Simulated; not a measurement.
# Timings for C11H24: PBE, MP2 and more

C11H24 (SMILES CCC(C)CC(C)CC(C)C) has 35 atoms, and is taken here as neutral and with spin multiplicity 1. A run at the MP2/def2-SVP level (274 basis functions) needed 9.5 s, on 4 threads of an Arm Neoverse V2, building on an earlier run.

Neighbour distances: C–C 1.53 to 1.54 Å, C–H 1.11 to 1.12 Å. Single points, computed with an electronic-structure code. Settings: no search from other starts; started from an earlier run. Hardware for each run: 4 threads of an Arm Neoverse V2.

| Method | Basis | Energy (hartree) | Correlation energy (hartree) | HOMO–LUMO gap (eV) | Dipole (D) | Wall time | Notes |
| --- | --- | --- | --- | --- | --- | --- | --- |
| PBE-D4 | def2-SVP (274 functions) | −432.72723 | – | 7.68 | – | 4.9 s |  |
| r²SCAN-D4 | def2-TZVP (485 functions) | −433.51876 | – | 8.08 | 0.02 | 22 s | also forces |
| PBE0-D4 | def2-SVP (274 functions) | −432.82450 | – | 9.88 | – | 9.5 s |  |
| MP2 | def2-SVP (274 functions) | −431.83307 | −1.60906 | – | – | 9.5 s | 11 frozen orbitals |

No ratio to PBE-D4/def2-SVP is drawn for r²SCAN-D4/def2-TZVP, PBE0-D4/def2-SVP or MP2/def2-SVP, because of different settings or a start from an earlier run.

The MP2/def2-SVP run was launched with `dft run in.yaml --threads 4 --pin off --events-out ev --progress --plain --max-ram 6963MiB`.

Each time is the wall time of a single run on a shared host, where other jobs can slow it. The times of the program are those of a development build of December 2026. Results belong to these settings; their convergence is not shown here.
